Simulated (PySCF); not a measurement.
C3H7O3S: results and run times by method

C3H7O3S (SMILES CC(C)S(=O)(=O)[O-]) has 14 atoms, and is taken here with a charge of −1 and with spin multiplicity 1. An NMR calculation at the PBE0/pcSseg-1 level (161 basis functions) finished in 20 s in PySCF, on 1 thread of an Arm Neoverse V2.

Neighbour distances: S–O 1.46 Å, C–S 1.85 Å, C–C 1.51 Å, C–H 1.09 Å. NMR calculations, run with PySCF 2.14.0 (with in-house routines). Settings: density fitting. Hardware for each run: 1 thread of an Arm Neoverse V2.

Method  Basis                        Mean C shielding (ppm)  Mean H shielding (ppm)  HOMO–LUMO gap (eV)  Wall time  Notes
LDA     aug-cc-pVDZ (228 functions)  161.8                   29.61                   5.14                14 s       continuum solvent, dichloromethane
KT3     def2-SVPD (212 functions)    162.4                   30.40                   4.04                53 s
PBE0    pcSseg-1 (161 functions)     155.6                   30.43                   7.13                20 s       also field gradients and fields on a grid

No ratio to LDA/aug-cc-pVDZ is drawn for PBE0/pcSseg-1, since the runs differ in settings.

Each time is the wall time of a single run on a host shared with other jobs, which makes it rough. The results hold for the settings shown, and need not be converged.
